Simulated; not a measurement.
# The cost of calculations on Si2HO3F

Si2HO3F (SMILES O=[Si](O)F.[O+]#[Si-]) has 7 atoms, and is taken here as neutral and with spin multiplicity 1. A run at the r²SCAN-D4/def2-SVP level (97 basis functions) needed 3.9 s, on 1 thread of an Arm Neoverse V2.

Neighbour distances: Si–F 1.59 Å, Si–O 1.51 to 1.58 Å, O–H 0.99 Å. No bond of normal length joins SiHO2F and SiO, which come within 1.64 Å. Single points, computed with an electronic-structure code. Hardware for each run: 1 thread of an Arm Neoverse V2.

| Method | Basis | Energy (hartree) | HOMO–LUMO gap (eV) | Wall time | Notes |
| --- | --- | --- | --- | --- | --- |
| r²SCAN-D4 | def2-SVP (97 functions) | −904.58657 | 4.81 | 3.9 s | no search from other starts |
| HF | STO-3G (39 functions) | −891.27531 | – | 0.30 s |  |

No ratio is drawn from the two times, since the runs differ in settings.

The r²SCAN-D4/def2-SVP run was launched with `dft run input.yaml --threads 1 --pin off --max-ram 2610MiB --events-out events.jsonl --progress --plain --runs-dir runs`.

Each time is the wall time of a single run on a shared host, where other jobs can slow it. The times of the program are those of a development build of December 2026. Unless noted, its times include a search for a lower state from other starts. Results belong to these settings; their convergence is not shown here.
